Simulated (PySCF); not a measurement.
# What OPBE and PBE0 cost for C6H10O

C6H10O (SMILES OC1CC=CCC1) has 17 atoms, and is taken here as neutral and with spin multiplicity 1. A TDDFT calculation at the PBE0/def2-SVPD level (223 basis functions) needed 36 s in PySCF, on 1 thread of an Arm Neoverse V2.

Neighbour distances: C–O 1.41 Å, C–C 1.32 to 1.53 Å, O–H 0.96 Å, C–H 1.08 to 1.10 Å. TDDFT calculations with polarisability, computed with PySCF 2.14.0 (with in-house routines). Settings: def2-SVPD (223 functions); density fitting. Each run used 1 thread of an Arm Neoverse V2.
- OPBE (3 singlets): 38 s; lowest singlet excitation 5.60 eV, HOMO–LUMO gap 5.47 eV
- PBE0 (6 singlets and 2 triplets): 36 s; lowest singlet excitation 6.60 eV, HOMO–LUMO gap 7.49 eV

No cost ratio is given, since the runs differ in settings.

Times are wall-clock times, each measured once on a host shared with other jobs, which makes it rough. Results belong to these settings; their convergence is not shown here.
